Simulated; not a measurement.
# What PBE and HSE06 cost for Zn36O35

The system is a supercell of composition Zn36O35. A run at the HSE06 level (71 atoms, 2×2×2 k mesh) needed 12 min, on 16 threads of an AMD EPYC (Zen 3).

Starting cell: 71 atoms, edges of 9.838, 9.838 and 10.588 Å, angles of 90°, 90° and 120°, 12.50 Å³ per atom. Relaxation of the atoms, computed with an electronic-structure code. Settings: plane waves to 420 eV with PAW; a 2×2×2 k mesh; no spin polarisation. PBE took 2.1 min on 8 threads of an Intel Xeon Platinum 8488C (Sapphire Rapids). Result: gap 1.16 eV.

Another structure of this composition: 71 atoms, edges of 9.748, 9.748 and 10.408 Å, angles of 90°, 90° and 120°, 12.06 Å³ per atom. Single point with forces, run with an electronic-structure code. Settings: plane waves to 420 eV with PAW; a 2×2×2 k mesh; no spin polarisation. HSE06 took 12 min on 16 threads of an AMD EPYC (Zen 3). Result: gap 2.50 eV, largest force 0.412 eV/Å.

The HSE06 run was launched with `dft run input.yaml --threads 16 --pin off --max-ram 102400MiB --backend cpu --events-out ev --progress --plain --runs-dir out`.

Times are wall-clock times, each measured once on a shared host, where other jobs can slow it. The program was a development build of December 2026, and later builds may differ in speed. Gaps lie between the cell's highest filled and lowest empty level on the k mesh. Results belong to these settings; their convergence is not shown here.
